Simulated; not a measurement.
# C6H7Cl2 at 2 levels of theory: results, times and hardware

C6H7Cl2 (SMILES ClC1CC2([CH+][CH-]C2)[Cl+]1) has 15 atoms, and is taken here with a charge of +1 and with spin multiplicity 1. A run at the r²SCAN-D4/def2-SVP level (155 basis functions) needed 2.0 s, on 4 threads of an Arm Neoverse V2.

Neighbour distances: C–Cl 1.73 to 1.91 Å, C–C 1.34 to 1.54 Å, C–H 1.07 to 1.09 Å. Single points, computed with an electronic-structure code. Each one ran with 4 threads of an Arm Neoverse V2.

| Method | Basis | Energy (hartree) | Wall time | Notes |
| --- | --- | --- | --- | --- |
| r²SCAN-D4 | def2-SVP (155 functions) | −1152.20859 | 2.0 s | no search from other starts |
| HF | STO-3G (55 functions) | −1137.34579 | 0.20 s |  |

No ratio is drawn from the two times, since the runs differ in settings.

The r²SCAN-D4/def2-SVP run was launched with `dft run input.yaml --threads 4 --pin off --max-ram 7830MiB --events-out events.jsonl --progress --plain --runs-dir runs`.

Times are wall-clock times, each measured once on a host shared with other jobs, which makes it rough. The times of the program are those of a development build of December 2026. Unless noted, its times include a search for a lower state from other starts. Results belong to these settings; their convergence is not shown here.
